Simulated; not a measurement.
# How long does CCSD(T) take for C8H10O?

C8H10O (SMILES Cc1cccc(C)c1O) has 19 atoms, and is taken here as neutral and with spin multiplicity 1. A run at the CCSD(T)/cc-pVDZ level (167 basis functions) needed 2.1 min, on 4 threads of an Intel Xeon at 2.5 GHz (Skylake/Cascade Lake). Every run below took under five minutes.

Neighbour distances: C–O 1.37 Å, C–C 1.39 to 1.50 Å, O–H 0.96 Å, C–H 1.08 to 1.10 Å. Single points, computed with an electronic-structure code. Each one ran with 4 threads of an Intel Xeon at 2.5 GHz (Skylake/Cascade Lake).

| Method | Basis | Energy (hartree) | Dipole (D) | Wall time | Notes |
| --- | --- | --- | --- | --- | --- |
| PBE-D4 | def2-TZVPP | −385.77830 | 1.47 | 15 s | also forces |
| r²SCAN-D4 | def2-TZVPP | −386.03768 | 1.48 | 23 s | also forces |
| B3LYP-D4 | def2-TZVPP | −386.29167 | 1.45 | 32 s | also forces |
| PBE0-D4 | def2-TZVPP | −385.81272 | 1.46 | 31 s | also forces |
| ωB97M-V | def2-TZVPP | −386.09132 | 1.45 | 59 s | also forces |
| B2PLYP | def2-TZVPP | −385.92103 | – | 44 s |  |
| MP2 | cc-pVTZ-DK (401 functions) | −385.47874 | – | 38 s | scalar-relativistic |
| CCSD(T) | cc-pVDZ (167 functions) | −385.03688 | – | 2.1 min |  |

With matching settings and hardware, r²SCAN-D4/def2-TZVPP took about 1.6 times as long as PBE-D4/def2-TZVPP, and ωB97M-V/def2-TZVPP about 4.1 times. No ratio to PBE-D4/def2-TZVPP is drawn for B2PLYP/def2-TZVPP, MP2/cc-pVTZ-DK or CCSD(T)/cc-pVDZ, since the runs differ in settings.

The CCSD(T)/cc-pVDZ run was launched with `dft run input.yaml --threads 4 --pin off --max-ram 11264MiB --backend cpu --events-out ev --progress --plain --runs-dir out`.

Times are wall-clock times, each measured once on a shared host, where other jobs can slow it. The times of the program are those of a development build of December 2026. Unless noted, its times include a search for a lower state from other starts. Results belong to these settings; their convergence is not shown here.
